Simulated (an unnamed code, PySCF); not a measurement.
# How long does CCSD(T) take for C3H8BNS?

C3H8BNS (SMILES C=CSCBN) has 14 atoms, and is taken here as neutral and with spin multiplicity 1. A run at the CCSD(T)/def2-SVP level (128 basis functions) finished in 23 s in the unnamed code, on 2 threads of an Intel Xeon at 2.7 GHz.

Neighbour distances include: C–S 1.75 to 1.81 Å, C–C 1.34 Å, B–N 1.39 Å, B–C 1.58 Å. NMR calculations, computed with PySCF 2.14.0 (with in-house routines). Settings: pcSseg-1 (149 functions); density fitting. Hardware for each run: 1 thread of an Arm Neoverse V1.

| Method | Mean C shielding (ppm) | Mean H shielding (ppm) | HOMO–LUMO gap (eV) |
| --- | --- | --- | --- |
| OPBE | 93.9 | 26.79 | 4.28 |
| PBE | 84.4 | 26.79 | 4.16 |
| B3LYP | 81.8 | 27.10 | 5.77 |

Another geometry was used too. Neighbour distances include: C–S 1.76 to 1.85 Å, C–C 1.34 Å, B–N 1.40 Å, B–C 1.58 Å. Single points, computed with the unnamed code. Hardware for each run: 2 threads of an Intel Xeon at 2.7 GHz.

| Method | Basis | Energy (hartree) | Correlation energy (hartree) | Wall time | Notes |
| --- | --- | --- | --- | --- | --- |
| MP2 | def2-TZVPP (309 functions) | −596.02211 | −0.98958 | 17 s | 10 frozen orbitals |
| CCSD(T) | def2-SVP (128 functions) | −595.56429 | −0.89325 | 23 s | 10 frozen orbitals |

No cost ratio is given, since the runs differ in settings.

Another geometry was used too. Neighbour distances include: C–S 1.75 to 1.83 Å, C–C 1.32 Å, B–N 1.38 Å, B–C 1.59 Å. Single point, computed with the unnamed code. Settings: def2-SVP (128 functions); no search from other starts. r²SCAN-D4 took 2.5 s on 2 threads of an Intel Xeon at 2.7 GHz. Result: energy −596.52199 hartree.

The CCSD(T)/def2-SVP run was launched with `dft run input.yaml --threads 2 --pin off --max-ram 4350MiB --events-out events.jsonl --progress --plain --runs-dir runs`.

Times are wall-clock times, each measured once on a host shared with other jobs, which makes it rough. The times of the unnamed code are those of a development build of December 2026. Unless noted, its times include a search for a lower state from other starts. Results belong to these settings; their convergence is not shown here.
